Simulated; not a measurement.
# C9H12NO2Re at 3 levels of theory: results, times and hardware

C9H12NO2Re has 25 atoms, and is taken here with a charge of −1 and with spin multiplicity 2. A run at the PBE0-D4/def2-TZVP level (484 basis functions) finished in 2.1 min, on 4 threads of an AMD EPYC 7R43 (Zen 3).

Neighbour distances include: Re–N 2.24 Å, Re–C 1.90 to 2.36 Å, C–O 1.18 Å, C–N 1.48 Å. Single points, run with an electronic-structure code. Settings: def2-TZVP (484 functions); unrestricted; no search from other starts; core potential. Each run used 4 threads of an AMD EPYC 7R43 (Zen 3).

| Method | Energy (hartree) | Wall time | Notes |
| --- | --- | --- | --- |
| PBE-D4 | −633.37817 | 30 s | started from an earlier run |
| r²SCAN-D4 | −633.71082 | 58 s | started from an earlier run |
| PBE0-D4 | −633.32714 | 2.1 min |  |

No ratio to PBE-D4 is drawn for r²SCAN-D4 or PBE0-D4, because of different settings or a start from an earlier run. The highest filled level lies above zero in at least one run, where the extra charge is then held only by the finite basis.

The PBE0-D4 run was launched with `dft run in.yaml --threads 4 --pin off --events-out ev --progress --plain --max-ram 9574MiB`.

Times are wall-clock times, each measured once on a shared host, where other jobs can slow it. The program was a development build of December 2026, and later builds may differ in speed. Results belong to these settings; their convergence is not shown here.
